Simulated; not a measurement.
The cost of calculations on InNHCl

InNHCl has 4 atoms, and is taken here as neutral and with spin multiplicity 1. A run at the CCSD(T)/def2-TZVP level (124 basis functions) needed 40 s, on 1 thread of an Intel Xeon Platinum 8175M (Skylake). Every run below took under a minute.

Neighbour distances: In–Cl 2.32 Å, In–N 1.93 Å, N–H 1.03 Å. Single points, computed with an electronic-structure code. Settings: def2-TZVP (124 functions); core potential. Each run used 1 thread of an Intel Xeon Platinum 8175M (Skylake).

Method   Energy (hartree)  Correlation energy (hartree)  Wall time  Notes
BLYP     −705.66685        –                             3.0 s
PBE      −705.47261        –                             2.5 s
r²SCAN   −705.72567        –                             5.7 s
HF       −703.74517        –                             1.9 s
B3LYP    −705.79595        –                             4.2 s
PBE0-D4  −705.49796        –                             4.2 s
ωB97M-V  −705.61398        –                             17 s
B2PLYP   −705.33148        –                             10 s       10 frozen orbitals
MP2      −704.43045        −0.68528                      4.8 s      10 frozen orbitals
RPA@PBE  −704.71812        −1.02216                      9.6 s      10 frozen orbitals
CCSD(T)  −704.46636        −0.72118                      40 s       10 frozen orbitals

At the same numerical settings on the same kind of machine, ωB97M-V took about 6.7 times as long as PBE. No ratio to PBE is drawn for some of the others, because of different settings or searches for a lower state. MP2 gives 95 % of the correlation energy of CCSD(T).

The CCSD(T) run was launched with:
    dft run in.yaml --threads 1 --pin off --max-ram 3480MiB --events-out events.jsonl --progress --plain --runs-dir runs

Each time is the wall time of a single run on a host shared with other jobs, which makes it rough. The times of the program are those of a development build of December 2026. Unless noted, its times include a search for a lower state from other starts. Results belong to these settings; their convergence is not shown here.
